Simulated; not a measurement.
# MgAsH2 at 10 levels of theory: results, times and hardware

MgAsH2 has 4 atoms, and is taken here with a charge of +1 and with spin multiplicity 3, which need not be its ground state. A run at the CCSD(T)/def2-QZVPP level (212 basis functions) finished in 14 min, on 1 thread of an Arm Neoverse V1.

Neighbour distances: Mg–As 2.61 Å, As–H 1.53 Å. Single points, computed with an electronic-structure code.

| Method | Basis | Energy (hartree) | Correlation energy (hartree) | Wall time | Hardware | Notes |
| --- | --- | --- | --- | --- | --- | --- |
| BLYP | def2-QZVPP (212 functions) | −2436.93677 | – | 18 s | 1 thread, Arm Neoverse V1 | unrestricted |
| PBE | def2-QZVPP (212 functions) | −2436.41793 | – | 16 s | 1 thread, Arm Neoverse V1 | unrestricted |
| B97M-V | def2-QZVPP (212 functions) | −2436.41954 | – | 60 s | 1 thread, Arm Neoverse V1 | unrestricted |
| r²SCAN | def2-QZVPP (212 functions) | −2436.84620 | – | 35 s | 1 thread, Arm Neoverse V1 | unrestricted |
| HF | def2-QZVPP (212 functions) | −2434.75072 | – | 9.0 s | 1 thread, Arm Neoverse V1 | unrestricted |
| B3LYP | def2-QZVPP (212 functions) | −2436.94604 | – | 13 s | 1 thread, Arm Neoverse V1 | unrestricted |
| PBE0 | def2-QZVPP (212 functions) | −2436.50222 | – | 13 s | 1 thread, Arm Neoverse V1 | unrestricted |
| ωB97M-V | def2-QZVPP (212 functions) | −2436.72995 | – | 40 s | 1 thread, Arm Neoverse V1 | unrestricted |
| B2PLYP | def2-QZVPP (212 functions) | −2436.35173 | – | 20 s | 1 thread, Arm Neoverse V1 | 19 frozen orbitals; unrestricted |
| CCSD(T) | def2-TZVPP (108 functions) | −2434.85654 | −0.16530 | 4.0 s | 1 × NVIDIA H100 + 2 threads, AMD EPYC 7R13 (Zen 3) | 19 frozen orbitals; restricted open-shell |
| CCSD(T) | def2-QZVPP (212 functions) | −2434.91995 | −0.17438 | 14 min | 1 thread, Arm Neoverse V1 | 19 frozen orbitals; restricted open-shell |

No ratio to PBE/def2-QZVPP is drawn for the higher levels, because of different hardware or settings or searches for a lower state.

The CCSD(T)/def2-QZVPP run was launched with `dft run in.yaml --threads 1 --pin off --events-out ev --progress --plain --max-ram 2393MiB`.

Each time is the wall time of a single run on a host shared with other jobs, which makes it rough. Other jobs may have used the GPU too. The times of the program are those of a development build of December 2026. Unless noted, its times include a search for a lower state from other starts. Results belong to these settings; their convergence is not shown here.
